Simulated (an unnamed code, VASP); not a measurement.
# What HSE06 cost for Be10Se10

The system is a slab of composition Be10Se10. A run at the HSE06 level (20 atoms, 4×3×1 k mesh) finished in 19 min in VASP, on one NVIDIA H100 GPU and 4 MPI ranks on an AMD EPYC 7R13 (Zen 3).

Cell: 20 atoms, edges of 3.627, 5.129 and 29.320 Å, angles of 90°. Single point with forces and stress, computed with VASP 6.6.1. Settings: plane waves to 520 eV with PAW (Be, Se); a 4×3×1 k mesh; no spin polarisation. HSE06 (PRECFOCK = Fast) took 19 min on one NVIDIA H100 GPU and 4 MPI ranks on an AMD EPYC 7R13 (Zen 3). Result: gap 3.16 eV, largest force 0.088 eV/Å.

The time of HSE06 includes a first step with PBE, which took 4.7 min. A busy host probably lengthened the run of HSE06.

Starting cell: 20 atoms, edges of 3.627, 5.129 and 29.320 Å, angles of 90°. Its atoms' positions may differ from those above. Relaxation of the atoms, computed with the unnamed code. Further output: populations. Settings: plane waves to 420 eV with PAW; a 6×4×1 k mesh; no spin polarisation; PBEsol. Result: gap 2.18 eV.

Each step of the HSE06 run was launched with `mpirun -np 4 vasp_std > vasp.out`.

Times are wall-clock times, each measured once on a host shared with other jobs, which makes it rough. Other jobs may have used the GPU too. Gaps lie between the cell's highest filled and lowest empty level on the k mesh. The results hold for the settings shown, and need not be converged.
